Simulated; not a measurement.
# C2H7AlBF at 8 levels of theory: results, times and hardware

C2H7AlBF has 12 atoms, and is taken here as neutral and with spin multiplicity 1. A run at the CCSD(T)/def2-TZVPP level (264 basis functions) finished in 2.0 min, on 4 threads of an AMD EPYC 7B13 (Zen 3). Every run below took under five minutes.

Neighbour distances include: Al–C 2.10 Å, Al–B 2.21 Å, C–F 1.39 Å, C–C 1.49 Å. Single points, computed with an electronic-structure code. Each run used 4 threads of an AMD EPYC 7B13 (Zen 3).

| Method | Basis | Energy (hartree) | Correlation energy (hartree) | HOMO–LUMO gap (eV) | Dipole (D) | Wall time | Notes |
| --- | --- | --- | --- | --- | --- | --- | --- |
| PBE-D4 | def2-TZVPP (264 functions) | −447.21364 | – | 4.00 | 1.39 | 2.4 s | also forces |
| r²SCAN-D4 | def2-TZVPP (264 functions) | −447.46318 | – | 4.47 | 1.41 | 4.0 s | also forces |
| B3LYP-D4 | def2-TZVPP (264 functions) | −447.64771 | – | 5.60 | 1.54 | 4.2 s | also forces |
| PBE0-D4 | def2-TZVPP (264 functions) | −447.25788 | – | 5.99 | – | 2.7 s |  |
| ωB97X-V | def2-TZVPP (264 functions) | −447.49788 | – | 10.32 | – | 7.0 s |  |
| B2PLYP | def2-TZVPP (264 functions) | −447.32197 | – | – | – | 4.9 s | 9 frozen orbitals |
| MP2 | def2-QZVPP (508 functions) | −446.76138 | −0.84454 | – | – | 21 s | 9 frozen orbitals |
| CCSD(T) | def2-TZVPP (264 functions) | −446.76389 | −0.86376 | – | – | 2.0 min | 9 frozen orbitals |

On like hardware and at like settings, r²SCAN-D4/def2-TZVPP took about 1.7 times as long as PBE-D4/def2-TZVPP, and B3LYP-D4/def2-TZVPP about 1.8 times. No ratio to PBE-D4/def2-TZVPP is drawn for the other higher levels, since the runs differ in settings.

The CCSD(T)/def2-TZVPP run was launched with `dft run in.yaml --threads 4 --pin off --events-out ev --progress --plain --max-ram 10444MiB`.

Each time is the wall time of a single run on a shared host, where other jobs can slow it. The times of the program are those of a development build of December 2026. Unless noted, its times include a search for a lower state from other starts. Results belong to these settings; their convergence is not shown here.
